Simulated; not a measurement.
# Timings for TiH6O2F6: PBE, r²SCAN and more

The system is a crystal of composition TiH6O2F6. A run at the r²SCAN level (15 atoms, 5×5×5 k mesh) needed 36 s, on 1 thread of an Intel Xeon Platinum 8488C (Sapphire Rapids). Every run below took under a minute.

Cell: 15 atoms, space group P321, edges of 5.627, 5.627 and 5.544 Å, angles of 90°, 90° and 120°, 10.14 Å³ per atom. Single points with forces, stress, populations and field gradients, run with an electronic-structure code. Settings: a 5×5×5 k mesh; no spin polarisation. Each one ran with 1 thread of an Intel Xeon Platinum 8488C (Sapphire Rapids).

| Method | Basis | Gap (eV) | Pressure (GPa) | Largest force (eV/Å) | Wall time |
| --- | --- | --- | --- | --- | --- |
| PBE | PAW, 420 eV | 4.64 | 0.1 | 0.179 | 19 s |
| PBEsol | PAW, 420 eV | 4.63 | −2.1 | 0.470 | 18 s |
| r²SCAN | PAW, 500 eV | 5.11 | −3.4 | 0.470 | 36 s |

No ratio to PBE is drawn for r²SCAN, since the runs differ in settings.

The r²SCAN run was launched with `dft run input.yaml --threads 1 --pin off --max-ram 2560MiB --backend cpu --events-out ev --progress --plain --runs-dir out`.

Times are wall-clock times, each measured once on a shared host, where other jobs can slow it. The times of the program are those of a development build of December 2026. Gaps are read on the k mesh, which can miss the band edges. The results hold for the settings shown, and need not be converged.
